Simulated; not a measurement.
# What PBE and CCSD(T) cost for AlH2O2

AlH2O2 has 5 atoms, and is taken here as neutral and with spin multiplicity 2. A run at the CCSD(T)/def2-TZVPP level (132 basis functions) needed 41 s, on 2 threads of an Arm Neoverse V1. Every run below took under a minute.

Neighbour distances: Al–O 1.79 to 1.97 Å, O–O 1.48 Å, Al–H 1.60 Å, O–H 0.97 Å. Single points, computed with an electronic-structure code. Settings: def2-TZVPP (132 functions); unrestricted. Each run used 2 threads of an Arm Neoverse V1.

| Method | Energy (hartree) | Correlation energy (hartree) | Wall time | Notes |
| --- | --- | --- | --- | --- |
| PBE-D4 | −393.76862 | – | 2.0 s |  |
| r²SCAN-D4 | −393.95709 | – | 5.5 s |  |
| B3LYP-D4 | −394.08144 | – | 2.9 s |  |
| PBE0-D4 | −393.77990 | – | 2.8 s |  |
| ωB97M-V | −393.98927 | – | 10 s |  |
| CCSD(T) | −393.36131 | −0.57765 | 41 s | 7 frozen orbitals |

No ratio to PBE-D4 is drawn for the higher levels, because of different settings or searches for a lower state.

The CCSD(T) run was launched with `dft run in.yaml --threads 2 --pin off --events-out ev --progress --plain --max-ram 4352MiB`.

Times are wall-clock times, each measured once on a shared host, where other jobs can slow it. The program was a development build of December 2026, and later builds may differ in speed. Unless noted, its times include a search for a lower state from other starts. Results belong to these settings; their convergence is not shown here.
